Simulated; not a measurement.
Si5O4 at 9 levels of theory: results, times and hardware

Si5O4 has 9 atoms, and is taken here as neutral and with spin multiplicity 1. A run at the CCSD(T)/def2-SVP level (146 basis functions) needed 41 s, on 4 threads of an Arm Neoverse V1, building on an earlier run. Every run below took under a minute.

Neighbour distances: Si–Si 2.72 to 2.74 Å, Si–O 1.65 to 1.73 Å. Single points, run with an electronic-structure code. Settings: no search from other starts. Hardware for each run: 4 threads of an Arm Neoverse V1.

Method      Basis                      Energy (hartree)  Correlation energy (hartree)  HOMO–LUMO gap (eV)  Dipole (D)  Wall time  Notes
PBE-D4      def2-TZVP (309 functions)  −1747.72553       –                             0.44                2.78        8.0 s      started from an earlier run; also forces
r²SCAN-D4   def2-TZVP (309 functions)  −1748.45504       –                             0.58                –           13 s       started from an earlier run
HF          STO-3G (65 functions)      −1723.40186       –                             7.16                –           0.45 s
BHLYP-D4    def2-TZVP (309 functions)  −1748.60647       –                             3.42                –           16 s       started from an earlier run
PBE0-D4     def2-TZVP (309 functions)  −1747.81134       –                             1.92                –           17 s       started from an earlier run
r²SCANh-D4  def2-TZVP (309 functions)  −1748.41895       –                             1.15                –           21 s       started from an earlier run
PBE-QIDH    def2-TZVP (309 functions)  −1747.29943       –                             –                   –           22 s       29 frozen orbitals; started from an earlier run
MP2         def2-TZVP (309 functions)  −1745.87007       −1.41626                      –                   –           20 s       29 frozen orbitals; started from an earlier run
CCSD(T)     def2-SVP (146 functions)   −1744.76238       −1.21583                      –                   –           41 s       29 frozen orbitals; started from an earlier run

No ratio to PBE-D4/def2-TZVP is drawn for the higher levels, since the runs differ in settings.

The CCSD(T)/def2-SVP run was launched with:
    dft run in.yaml --threads 4 --pin off --events-out ev --progress --plain --max-ram 4787MiB

Times are wall-clock times, each measured once on a host shared with other jobs, which makes it rough. The program was a development build of December 2026, and later builds may differ in speed. Results belong to these settings; their convergence is not shown here.
